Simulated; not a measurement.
# How long does r²SCAN take for C5H12OSi?

C5H12OSi (SMILES CC=C(C)CO[SiH3]) has 19 atoms, and is taken here as neutral and with spin multiplicity 1. A run at the r²SCAN-D4/def2-SVP level (162 basis functions) finished in 2.4 s, on 4 threads of an Arm Neoverse V1.

Neighbour distances include: Si–O 1.62 Å, C–O 1.39 Å, C–C 1.33 to 1.51 Å, Si–H 1.45 to 1.47 Å. Single points, run with an electronic-structure code. Each run used 4 threads of an Arm Neoverse V1.

| Method | Basis | Energy (hartree) | Wall time | Notes |
| --- | --- | --- | --- | --- |
| r²SCAN-D4 | def2-SVP (162 functions) | −561.98464 | 2.4 s | no search from other starts |
| HF | STO-3G (51 functions) | −553.44462 | 0.22 s |  |

No cost ratio is given, since the runs differ in settings.

The r²SCAN-D4/def2-SVP run was launched with `dft run input.yaml --threads 4 --pin off --max-ram 7830MiB --events-out events.jsonl --progress --plain --runs-dir runs`.

Times are wall-clock times, each measured once on a shared host, where other jobs can slow it. The program was a development build of December 2026, and later builds may differ in speed. Unless noted, its times include a search for a lower state from other starts. Results belong to these settings; their convergence is not shown here.
